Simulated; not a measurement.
The cost of calculations on C2H6NaO2

C2H6NaO2 has 11 atoms, and is taken here with a charge of +1 and with spin multiplicity 1. A run at the CCSD(T)/def2-SVP level (101 basis functions) finished in 8.1 s, on 2 threads of an Arm Neoverse V2.

Neighbour distances include: Na–O 2.24 Å, C–O 1.44 Å, C–C 1.52 Å, O–H 0.97 to 0.98 Å. Single points, run with an electronic-structure code. Each one ran with 2 threads of an Arm Neoverse V2.

Method   Basis                       Energy (hartree)  Correlation energy (hartree)  Wall time  Notes
MP2      def2-TZVPP (240 functions)  −391.76162        −0.99306                      3.9 s      5 frozen orbitals
CCSD(T)  def2-SVP (101 functions)    −391.16156        −0.71628                      8.1 s      5 frozen orbitals

No ratio is drawn from the two times, since the runs differ in settings.

The CCSD(T)/def2-SVP run was launched with:
    dft run input.yaml --threads 2 --pin off --max-ram 4350MiB --events-out events.jsonl --progress --plain --runs-dir runs

Times are wall-clock times, each measured once on a shared host, where other jobs can slow it. The times of the program are those of a development build of December 2026. Unless noted, its times include a search for a lower state from other starts. The results hold for the settings shown, and need not be converged.
